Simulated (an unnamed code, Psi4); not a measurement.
# C2H2I: results and run times by method

C2H2I (SMILES [CH]=CI) has 5 atoms, and is taken here as neutral and with spin multiplicity 2. A run at the CCSD/def2-SVP level (64 basis functions) finished in 35 s in Psi4, on 1 thread of an Intel Xeon Platinum 8259CL (Cascade Lake).

Neighbour distances: C–I 2.15 Å, C–C 1.28 Å, C–H 1.08 Å. Single points, run with Psi4 1.11. Settings: unrestricted; core potential.
- PW91 (def2-QZVPP, 256 functions; density fitting): 26 s on 1 thread of an Intel Xeon Platinum 8488C (Sapphire Rapids); energy −375.11536 hartree, dipole 0.83 D
- HF (def2-SVP, 64 functions; also forces): 7.5 s on 1 thread of an Intel Xeon Platinum 8259CL (Cascade Lake); energy −373.40061 hartree, dipole 1.14 D
- MP2 (def2-SVP, 64 functions; 6 frozen orbitals): 5.1 s on 1 thread of an Intel Xeon Platinum 8259CL (Cascade Lake); energy −373.74254 hartree, correlation energy −0.34193 hartree
- CCSD (def2-SVP, 64 functions; 6 frozen orbitals): 35 s on 1 thread of an Intel Xeon Platinum 8259CL (Cascade Lake); energy −373.78211 hartree, correlation energy −0.38150 hartree

At the same numerical settings on the same kind of machine, CCSD/def2-SVP took about 6.7 times as long as MP2/def2-SVP. ⟨S²⟩ of the unrestricted determinant reaches 0.98, against 0.75 for a pure spin state. MP2/def2-SVP gives 90 % of the correlation energy of CCSD/def2-SVP.

Neighbour distances at the start: C–I 1.99 Å, C–C 1.31 Å, C–H 1.01 to 1.09 Å. Geometry optimisation, computed with the unnamed code. Settings: def2-SVP (64 functions); unrestricted; core potential. PBE0 result: energy −374.86249 hartree, dipole 0.92 D.

The CCSD/def2-SVP run was launched with `python run.py`.

Each time is the wall time of a single run on a shared host, where other jobs can slow it. The results hold for the settings shown, and need not be converged.
